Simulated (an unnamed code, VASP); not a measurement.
SrAuI3 at 2 levels of theory: results, times and hardware

The system is a crystal of composition SrAuI3. A relaxation of cell and atoms at the r²SCAN+rVV10 level (10 atoms, 6×6×4 k mesh) finished in 2.1 min in the unnamed code, on 2 threads of an AMD EPYC 7R13 (Zen 3).

Starting cell: 10 atoms, space group P6_3/mmc, edges of 8.530, 8.530 and 5.364 Å, angles of 90°, 90° and 120°, 33.79 Å³ per atom. Relaxation of cell and atoms, computed with the unnamed code. Settings: plane waves to 500 eV with PAW; a 6×6×4 k mesh; no spin polarisation. r²SCAN+rVV10 took 2.1 min on 2 threads of an AMD EPYC 7R13 (Zen 3). Result: relaxed volume 35.02 Å³/atom, gap 0.34 eV.

The cell is the same as at the start above. Single point with forces, stress and fields on a grid, computed with VASP 6.6.1. Settings: plane waves to 500 eV with PAW (Au, I, Sr_sv); a 6×6×6 k mesh; no spin polarisation; PBEsol. Result: no gap, pressure 0.0 GPa, largest force 0.006 eV/Å.

The r²SCAN+rVV10 run was launched with:
    dft run input.yaml --threads 2 --pin off --max-ram 20275MiB --backend cpu --events-out ev --progress --plain --runs-dir out

Each time is the wall time of a single run on a shared host, where other jobs can slow it. The unnamed code was a development build of December 2026, and later builds may differ in speed. Gaps are read on the k mesh, which can miss the band edges. Results belong to these settings; their convergence is not shown here.
